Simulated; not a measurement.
# CH2Ge3 at 2 levels of theory: results, times and hardware

CH2Ge3 (SMILES [Ge]1[CH]2[GeH]=[Ge]12) has 6 atoms, and is taken here as neutral and with spin multiplicity 1. A run at the r²SCAN-D4/def2-SVP level (120 basis functions) finished in 2.3 s, on 2 threads of an Arm Neoverse V2. Every run below took under ten seconds.

Neighbour distances: Ge–Ge 2.45 to 2.46 Å, Ge–C 1.87 to 2.29 Å, Ge–H 1.65 Å, C–H 1.09 Å. Single points, run with an electronic-structure code. Each run used 2 threads of an Arm Neoverse V2.
- r²SCAN-D4 (def2-SVP, 120 functions; no search from other starts): 2.3 s; energy −6269.41131 hartree
- HF (STO-3G, 61 functions): 0.44 s; energy −6193.66636 hartree

No cost ratio is given, since the runs differ in settings.

The r²SCAN-D4/def2-SVP run was launched with `dft run input.yaml --threads 2 --pin off --max-ram 4350MiB --events-out events.jsonl --progress --plain --runs-dir runs`.

Times are wall-clock times, each measured once on a host shared with other jobs, which makes it rough. The times of the program are those of a development build of December 2026. Unless noted, its times include a search for a lower state from other starts. Results belong to these settings; their convergence is not shown here.
